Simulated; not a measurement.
# SnHOBrF2 at 9 levels of theory: results, times and hardware

SnHOBrF2 (SMILES [OH][Sn]([F])([F])[Br]) has 6 atoms, and is taken here as neutral and with spin multiplicity 3, which need not be its ground state. A run at the MP2/def2-SVP level (105 basis functions) needed 80 s, on 1 thread of an Arm Neoverse V2.

Neighbour distances: Sn–Br 2.42 Å, Sn–F 1.89 Å, Sn–O 1.92 Å, O–H 0.96 Å. Single points, computed with an electronic-structure code. Settings: def2-SVP (105 functions); unrestricted; core potential. Hardware for each run: 1 thread of an Arm Neoverse V2.

| Method | Energy (hartree) | Correlation energy (hartree) | Wall time | Notes |
| --- | --- | --- | --- | --- |
| BLYP | −3063.31797 | – | 67 s |  |
| PBE | −3062.71963 | – | 81 s |  |
| r²SCAN | −3063.31813 | – | 2.8 min |  |
| HF | −3059.46151 | – | 87 s |  |
| B3LYP | −3063.45213 | – | 98 s |  |
| PBE0 | −3062.79291 | – | 80 s |  |
| ωB97X | −3063.34798 | – | 4.4 min |  |
| B2PLYP | −3062.46368 | – | 2.5 min | 16 frozen orbitals |
| MP2 | −3060.31885 | −0.85734 | 80 s | 16 frozen orbitals |

No ratio to PBE is drawn for the higher levels, because of searches for a lower state.

The MP2 run was launched with `dft run input.yaml --threads 1 --pin off --max-ram 2610MiB --events-out events.jsonl --progress --plain --runs-dir runs`.

Times are wall-clock times, each measured once on a host shared with other jobs, which makes it rough. The times of the program are those of a development build of December 2026. Unless noted, its times include a search for a lower state from other starts. The results hold for the settings shown, and need not be converged.
